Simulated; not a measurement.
# Si2O2: results and run times by method

Si2O2 has 4 atoms, and is taken here with a charge of −1 and with spin multiplicity 2. A run at the CCSD(T)/def2-TZVPPD level (176 basis functions) finished in 5.0 min, on 4 threads of an Arm Neoverse V1, building on an earlier run.

Neighbour distances: Si–Si 2.50 Å, Si–O 1.71 Å. Single points, run with an electronic-structure code. Settings: unrestricted; no search from other starts. Hardware for each run: 4 threads of an Arm Neoverse V1.

| Method | Basis | Energy (hartree) | Correlation energy (hartree) | Wall time | Notes |
| --- | --- | --- | --- | --- | --- |
| PBE-D4 | def2-TZVPD (166 functions) | −729.20801 | – | 1.9 s | started from an earlier run |
| revPBE-D4 | def2-TZVPD (166 functions) | −729.49011 | – | 1.9 s | started from an earlier run |
| B97M-V | def2-TZVPD (166 functions) | −729.44974 | – | 6.5 s | started from an earlier run |
| r²SCAN-D4 | def2-TZVPD (166 functions) | −729.52208 | – | 4.1 s | started from an earlier run |
| HF | STO-3G (28 functions) | −718.70696 | – | 0.10 s |  |
| HSE06-D4 | def2-TZVPD (166 functions) | −729.22475 | – | 2.7 s | started from an earlier run |
| PBE0-D4 | def2-TZVPD (166 functions) | −729.24355 | – | 2.6 s | started from an earlier run |
| B2PLYP | def2-TZVPD (166 functions) | −729.31543 | – | 3.5 s | 12 frozen orbitals; started from an earlier run |
| MP2 | def2-TZVPD (166 functions) | −728.44403 | −0.67115 | 2.6 s | 12 frozen orbitals; started from an earlier run |
| RPA@PBE | def2-TZVPD (166 functions) | −728.77975 | −1.06243 | 3.0 s | 12 frozen orbitals; started from an earlier run |
| CCSD(T) | def2-TZVPPD (176 functions) | −728.49675 | −0.72356 | 5.0 min | 12 frozen orbitals; started from an earlier run |

No ratio to PBE-D4/def2-TZVPD is drawn for the higher levels, because of different settings or a start from an earlier run. The highest filled level lies above zero in at least one run, where the extra charge is then held only by the finite basis. The T1 diagnostic reaches 0.061, so coupled cluster is less dependable here than usual.

The CCSD(T)/def2-TZVPPD run was launched with `dft run in.yaml --threads 4 --pin off --events-out ev --progress --plain --max-ram 3916MiB`.

Times are wall-clock times, each measured once on a shared host, where other jobs can slow it. The times of the program are those of a development build of December 2026. The results hold for the settings shown, and need not be converged.
